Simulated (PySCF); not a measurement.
# C6H8O2Si: results and run times by method

C6H8O2Si (SMILES C#C[SiH](O)OC=CC=C) has 17 atoms, and is taken here as neutral and with spin multiplicity 1. An NMR calculation at the PBE0/pcSseg-1 level (200 basis functions) finished in 42 s in PySCF, on 1 thread of an Arm Neoverse V1. Every run below took under five minutes.

Neighbour distances include: Si–O 1.62 to 1.64 Å, Si–C 1.86 Å, C–O 1.34 Å, C–C 1.20 to 1.44 Å. NMR calculations with field gradients, computed with PySCF 2.14.0 (with in-house routines). Settings: density fitting. Each one ran with 1 thread of an Arm Neoverse V1.

| Method | Basis | Mean C shielding (ppm) | Mean H shielding (ppm) | HOMO–LUMO gap (eV) | Wall time | Notes |
| --- | --- | --- | --- | --- | --- | --- |
| PW91 | IGLO-II (259 functions) | 66.5 | 27.30 | 3.77 | 61 s | also a triplet excitation |
| PBE0 | pcSseg-1 (200 functions) | 66.9 | 26.88 | 5.72 | 42 s | also fields on a grid |

No cost ratio is given, since the runs differ in settings.

Times are wall-clock times, each measured once on a shared host, where other jobs can slow it. Results belong to these settings; their convergence is not shown here.
